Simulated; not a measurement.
# How long does HSE06 take for In14GeO24?

The system is a supercell of composition In14GeO24. A run at the HSE06 level (39 atoms, 1×1×1 shifted k mesh) finished in 5.4 min, on 8 threads of an Intel Xeon 6975P-C (Granite Rapids), building on an earlier run. Every run below took under ten minutes.

Cell: 39 atoms, edges of 8.910 Å, angles of 109.5°, 13.96 Å³ per atom. Single points with forces, computed with an electronic-structure code. Settings: a 1×1×1 shifted k mesh; spin-polarised; total moment held. Hardware for each run: 8 threads of an Intel Xeon 6975P-C (Granite Rapids).
- PBE (plane waves to 550 eV with PAW (an earlier set)): 22 s; gap 0.03 eV, largest force 0.052 eV/Å, net moment 2.00 μB
- r²SCAN (plane waves to 500 eV with PAW (an earlier set)): 22 s; gap 0.04 eV, largest force 0.416 eV/Å, net moment 2.00 μB
- HSE06 (plane waves to 420 eV with PAW (an earlier set); started from an earlier run; also populations, field gradients and analysis of states): 5.4 min; gap 0.72 eV, largest force 1.691 eV/Å, net moment 2.00 μB

No ratio to PBE is drawn for r²SCAN or HSE06, since the runs differ in settings.

The HSE06 run was launched with `dft run input.yaml --threads 8 --pin off --max-ram 19783MiB --backend cpu --events-out ev --progress --plain --runs-dir out`.

Each time is the wall time of a single run on a shared host, where other jobs can slow it. The program was a development build of December 2026, and later builds may differ in speed. With spin, its times can include a search for a lower state. Gaps lie between the cell's highest filled and lowest empty level on the k mesh. The 1×1×1 mesh is coarse, and a denser one would cost more. The results hold for the settings shown, and need not be converged.
